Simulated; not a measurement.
# How long does CCSD(T) take for C7H6N2?

C7H6N2 (SMILES Cc1ccc(C#N)cn1) has 15 atoms, and is taken here as neutral and with spin multiplicity 1. A run at the CCSD(T)/def2-SVP level (156 basis functions) finished in 61 s, on 4 threads of an Arm Neoverse V1. Every run below took under five minutes.

Neighbour distances: C–N 1.16 to 1.34 Å, C–C 1.38 to 1.50 Å, C–H 1.09 to 1.10 Å. Single points, computed with an electronic-structure code. Hardware for each run: 4 threads of an Arm Neoverse V1.

| Method | Basis | Energy (hartree) | Correlation energy (hartree) | HOMO–LUMO gap (eV) | Dipole (D) | Wall time | Notes |
| --- | --- | --- | --- | --- | --- | --- | --- |
| PBE0 | def2-SVPD (228 functions) | −379.13848 | – | 6.04 | 4.67 | 7.2 s | also forces |
| MP2 | def2-TZVPP (363 functions) | −379.07833 | −1.47730 | – | – | 15 s | 9 frozen orbitals |
| CCSD(T) | def2-SVP (156 functions) | −378.49649 | −1.31626 | – | – | 61 s | 9 frozen orbitals |

No ratio to PBE0/def2-SVPD is drawn for MP2/def2-TZVPP or CCSD(T)/def2-SVP, since the runs differ in settings.

Another geometry was used too. Neighbour distances: C–N 1.15 to 1.33 Å, C–C 1.38 to 1.49 Å, C–H 1.08 to 1.09 Å. Single point, computed with an electronic-structure code. Settings: def2-SVP (156 functions); no search from other starts. r²SCAN-D4 took 2.4 s on 4 threads of an Arm Neoverse V1. Result: energy −379.34488 hartree.

The CCSD(T)/def2-SVP run was launched with `dft run input.yaml --threads 4 --pin off --max-ram 7830MiB --events-out events.jsonl --progress --plain --runs-dir runs`.

Times are wall-clock times, each measured once on a shared host, where other jobs can slow it. The times of the program are those of a development build of December 2026. Unless noted, its times include a search for a lower state from other starts. The results hold for the settings shown, and need not be converged.
